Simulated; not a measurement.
# How long does CCSD(T) take for C3N6O3W?

C3N6O3W has 13 atoms, and is taken here as neutral and with spin multiplicity 1. A run at the CCSD(T)/def2-SVP level (200 basis functions) needed 10 s, on one NVIDIA H100 GPU and 2 threads of an AMD EPYC 7R13 (Zen 3), building on an earlier run. Every run below took under a minute.

Neighbour distances: W–N 2.13 Å, W–C 2.02 Å, N–N 1.13 Å, C–O 1.16 Å. Single points, computed with an electronic-structure code. Settings: no search from other starts; core potential; started from an earlier run. Each run used one NVIDIA H100 GPU and 2 threads of an AMD EPYC 7R13 (Zen 3).

| Method | Basis | Energy (hartree) | Correlation energy (hartree) | HOMO–LUMO gap (eV) | Dipole (D) | Wall time | Notes |
| --- | --- | --- | --- | --- | --- | --- | --- |
| PBE-D4 | def2-TZVP (412 functions) | −735.44114 | – | 2.94 | – | 3.3 s | density fitting |
| r²SCAN-D4 | def2-TZVP (412 functions) | −735.78334 | – | 3.14 | – | 3.3 s | density fitting |
| PBE0-D4 | def2-TZVP (412 functions) | −735.31515 | – | 4.55 | 2.46 | 4.7 s | density fitting; also forces |
| MP2 | def2-TZVP (412 functions) | −734.47593 | −2.78655 | – | – | 6.5 s | 12 frozen orbitals |
| RPA@PBE | def2-TZVP (412 functions) | −735.50789 | −3.99780 | – | – | 6.5 s | 12 frozen orbitals |
| CCSD(T) | def2-SVP (200 functions) | −733.18988 | −2.33415 | – | – | 10 s | 12 frozen orbitals |

No ratio to PBE-D4/def2-TZVP is drawn for the higher levels, because of different settings or a start from an earlier run.

The CCSD(T)/def2-SVP run was launched with `dft run in.yaml --threads 2 --pin off --events-out ev --progress --plain --max-ram 32768MiB --backend cuda --devices 0, --max-vram 18GiB`.

Times are wall-clock times, each measured once on a shared host, where other jobs can slow it. Other jobs may have used the GPU too. The times of the program are those of a development build of December 2026. Results belong to these settings; their convergence is not shown here.
